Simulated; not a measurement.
# Timings for BH2S: PBE, CCSD(T) and more

BH2S has 4 atoms, and is taken here with a charge of −1 and with spin multiplicity 1. A run at the CCSD(T)/def2-TZVPPD level (122 basis functions) needed 5.0 s, on 2 threads of an Arm Neoverse V1. Every run below took under ten seconds.

Neighbour distances: B–S 1.79 Å, S–H 1.41 Å, B–H 1.22 Å. Single points, computed with an electronic-structure code. Settings: def2-TZVPPD (122 functions). Each one ran with 2 threads of an Arm Neoverse V1.
- PBE-D4: 1.0 s; energy −424.01088 hartree
- r²SCAN-D4: 1.9 s; energy −424.17500 hartree
- B3LYP-D4: 1.1 s; energy −424.25398 hartree
- PBE0-D4: 0.95 s; energy −424.04420 hartree, HOMO–LUMO gap 2.66 eV
- ωB97M-V: 3.5 s; energy −424.17893 hartree
- CCSD(T) (6 frozen orbitals): 5.0 s; energy −423.67618 hartree, correlation energy −0.34688 hartree

With matching settings and hardware, r²SCAN-D4 took about 1.9 times as long as PBE-D4, ωB97M-V about 3.5 times and CCSD(T) about 5.0 times. No ratio to PBE-D4 is drawn for PBE0-D4, because of a very short run. The highest filled level lies above zero in at least one run, where the extra charge is then held only by the finite basis.

The CCSD(T) run was launched with `dft run in.yaml --threads 2 --pin off --events-out ev --progress --plain --max-ram 4352MiB`.

Times are wall-clock times, each measured once on a host shared with other jobs, which makes it rough. The program was a development build of December 2026, and later builds may differ in speed. Unless noted, its times include a search for a lower state from other starts. Results belong to these settings; their convergence is not shown here.
